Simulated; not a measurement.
# C4H8O2SSi at 2 levels of theory: results, times and hardware

C4H8O2SSi has 16 atoms, and is taken here as neutral and with spin multiplicity 1. A run at the r²SCAN-D4/def2-SVP level (160 basis functions) took 2.6 s, on 4 threads of an Arm Neoverse V1. Every run below took under ten seconds.

Neighbour distances include: C–S 1.64 Å, Si–O 1.64 Å, Si–C 1.95 to 2.32 Å, C–O 1.33 to 1.43 Å. Single points, computed with an electronic-structure code. Each one ran with 4 threads of an Arm Neoverse V1.
- r²SCAN-D4 (def2-SVP, 160 functions; no search from other starts): 2.6 s; energy −994.69784 hartree
- HF (STO-3G, 56 functions): 0.28 s; energy −980.71986 hartree

No ratio is drawn from the two times, since the runs differ in settings.

The r²SCAN-D4/def2-SVP run was launched with `dft run input.yaml --threads 4 --pin off --max-ram 7830MiB --events-out events.jsonl --progress --plain --runs-dir runs`.

Times are wall-clock times, each measured once on a host shared with other jobs, which makes it rough. The program was a development build of December 2026, and later builds may differ in speed. Unless noted, its times include a search for a lower state from other starts. Results belong to these settings; their convergence is not shown here.
